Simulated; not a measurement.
# The cost of calculations on LiBeB3H4

LiBeB3H4 has 9 atoms, and is taken here as neutral and with spin multiplicity 1. A run at the CCSD(T)/def2-TZVP level (150 basis functions) finished in 14 s, on 2 threads of an Arm Neoverse V2. Every run below took under a minute.

Neighbour distances include: B–B 1.52 to 1.73 Å, Be–B 1.78 to 1.99 Å, Li–B 2.03 to 2.56 Å, B–H 1.19 to 1.24 Å. Single points, run with an electronic-structure code. Each run used 2 threads of an Arm Neoverse V2.

| Method | Basis | Energy (hartree) | Correlation energy (hartree) | HOMO–LUMO gap (eV) | Dipole (D) | Wall time | Notes |
| --- | --- | --- | --- | --- | --- | --- | --- |
| PBE0 | def2-TZVPD (186 functions) | −99.04327 | – | 5.18 | 7.19 | 3.9 s | also forces |
| CCSD(T) | def2-TZVP (150 functions) | −98.92594 | −0.51276 | – | – | 14 s | 3 frozen orbitals |

No ratio is drawn from the two times, since the runs differ in settings.

Another geometry was used too. Neighbour distances include: B–B 1.51 to 1.70 Å, Be–B 1.76 to 2.15 Å, Li–B 1.99 to 2.23 Å, B–H 1.18 to 1.21 Å. Single point, computed with an electronic-structure code. Settings: def2-SVP (80 functions); no search from other starts. r²SCAN-D4 took 1.2 s on 2 threads of an Arm Neoverse V2. Result: energy −99.02284 hartree.

The CCSD(T)/def2-TZVP run was launched with `dft run input.yaml --threads 2 --pin off --max-ram 4350MiB --events-out events.jsonl --progress --plain --runs-dir runs`.

Each time is the wall time of a single run on a host shared with other jobs, which makes it rough. The times of the program are those of a development build of December 2026. Unless noted, its times include a search for a lower state from other starts. Results belong to these settings; their convergence is not shown here.
